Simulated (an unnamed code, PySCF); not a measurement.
# IF5 at 17 levels of theory: results, times and hardware

IF5 (SMILES FI(F)(F)(F)F) has 6 atoms, and is taken here as neutral and with spin multiplicity 1. A run at the CCSD(T)/def2-TZVPP level (205 basis functions) finished in 60 s in the unnamed code, on 4 threads of an Intel Xeon Platinum 8488C (Sapphire Rapids).

Neighbour distances: I–F 1.82 to 1.88 Å. Single points, computed with the unnamed code. Settings: core potential. Each one ran with 4 threads of an Intel Xeon Platinum 8488C (Sapphire Rapids).

| Method | Basis | Energy (hartree) | Correlation energy (hartree) | HOMO–LUMO gap (eV) | Dipole (D) | Wall time | Notes |
| --- | --- | --- | --- | --- | --- | --- | --- |
| BLYP-D4 | def2-TZVPP (205 functions) | −796.98873 | – | 5.61 | – | 1.7 s |  |
| revPBE-D4 | def2-TZVPP (205 functions) | −796.94471 | – | 5.67 | – | 1.4 s |  |
| B97M-V | def2-TZVPP (205 functions) | −796.87217 | – | 6.40 | – | 3.4 s |  |
| r²SCAN-D4 | def2-TZVPP (205 functions) | −796.97492 | – | 6.21 | 2.38 | 3.1 s | also forces |
| CAM-B3LYP-D4 | def2-TZVPP (205 functions) | −796.93988 | – | 10.58 | – | 3.2 s |  |
| HSE06-D4 | def2-TZVPP (205 functions) | −796.56505 | – | 7.35 | – | 3.6 s |  |
| PBE0-D4 | def2-TZVPP (205 functions) | −796.58625 | – | 8.13 | – | 2.4 s |  |
| B2PLYP | def2-TZVPP (205 functions) | −796.61050 | – | – | – | 5.5 s | 9 frozen orbitals |
| MP2 | def2-QZVPP (367 functions) | −796.04921 | −2.11597 | – | – | 14 s | 9 frozen orbitals |
| RPA@PBE | def2-TZVPP (205 functions) | −796.33678 | −2.55848 | – | – | 6.0 s | 9 frozen orbitals |
| CCSD(T) | def2-TZVPP (205 functions) | −795.71602 | −1.82620 | – | – | 60 s | 9 frozen orbitals |

On like hardware and at like settings, B2PLYP/def2-TZVPP took about 3.2 times as long as BLYP-D4/def2-TZVPP, RPA@PBE/def2-TZVPP about 3.5 times and CCSD(T)/def2-TZVPP about 35 times. No ratio to BLYP-D4/def2-TZVPP is drawn for r²SCAN-D4/def2-TZVPP or MP2/def2-QZVPP, since the runs differ in settings.

Another geometry was used too. Neighbour distances: I–F 1.87 to 1.94 Å. Single points, run with PySCF 2.14.0.

| Method | Basis | Energy (hartree) | Correlation energy (hartree) | HOMO–LUMO gap (eV) | Dipole (D) | Notes |
| --- | --- | --- | --- | --- | --- | --- |
| PBE | def2-SVP (96 functions) | −795.89466 | – | 5.39 | 3.51 | core potential |
| r²SCAN | def2-SVP (96 functions) | −796.26287 | – | 5.94 | 3.70 | core potential |
| HF | def2-SVP (96 functions) | −793.16034 | – | 15.63 | 4.49 | core potential; also forces |
| PBE0 | def2-SVP (96 functions) | −795.87857 | – | 7.91 | 3.83 | core potential |
| B2PLYP | def2-SVP (96 functions) | −795.68538 | – | – | – | 9 frozen orbitals; core potential |
| MP2 | 3-21G (76 functions) | −7382.20165 | −0.68375 | – | – | 23 frozen orbitals; also forces |
| CCSD(T) | def2-SVP (96 functions) | −794.31234 | −1.15201 | – | – | 9 frozen orbitals; core potential |

Neighbour distances at the start: I–F 1.91 to 1.95 Å. Geometry optimisations, run with the unnamed code. Settings: core potential. Each one ran with 4 threads of an Intel Xeon at 2.5 GHz (Skylake/Cascade Lake).

| Method | Basis | Energy (hartree) | Dipole (D) | Wall time |
| --- | --- | --- | --- | --- |
| PBE-D4 | def2-SVP (96 functions) | −795.90847 | 2.53 | 4.5 s |
| r²SCAN-D4 | def2-TZVPP (205 functions) | −796.97530 | 2.44 | 29 s |
| B3LYP-D4 | def2-TZVPP (205 functions) | −797.14200 | 2.54 | 35 s |

No ratio to PBE-D4/def2-SVP is drawn for r²SCAN-D4/def2-TZVPP or B3LYP-D4/def2-TZVPP, since the runs differ in settings.

The CCSD(T)/def2-TZVPP run was launched with `dft run in.yaml --threads 4 --pin off --events-out ev --progress --plain --max-ram 10444MiB`.

Each time is the wall time of a single run on a host shared with other jobs, which makes it rough. The times of the unnamed code are those of a development build of December 2026. Unless noted, its times include a search for a lower state from other starts. Results belong to these settings; their convergence is not shown here.
